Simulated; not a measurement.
# BrClF: results and run times by method

BrClF has 3 atoms, and is taken here with a charge of −1 and with spin multiplicity 1. A run at the PBE0-D4/def2-SVPD level (91 basis functions) needed 1.1 s, on 1 thread of an AMD EPYC 9R45 (Zen 5). Every run below took under ten seconds.

Neighbour distances: Br–Cl 2.46 Å, Cl–F 1.43 Å. Single points with forces, computed with an electronic-structure code.

| Method | Basis | Energy (hartree) | Wall time | Hardware |
| --- | --- | --- | --- | --- |
| PBE-D4 | def2-TZVPD (143 functions) | −3133.57143 | 5.4 s | 1 thread, Arm Neoverse N1 |
| PBE0-D4 | def2-SVPD (91 functions) | −3133.09577 | 1.1 s | 1 thread, AMD EPYC 9R45 (Zen 5) |

No cost ratio is given, since the runs differ in hardware and settings.

The PBE0-D4/def2-SVPD run was launched with `dft run input.yaml --threads 1 --pin off --max-ram 2560MiB --backend cpu --events-out ev --progress --plain --runs-dir out`.

Times are wall-clock times, each measured once on a shared host, where other jobs can slow it. The times of the program are those of a development build of December 2026. Unless noted, its times include a search for a lower state from other starts. Results belong to these settings; their convergence is not shown here.
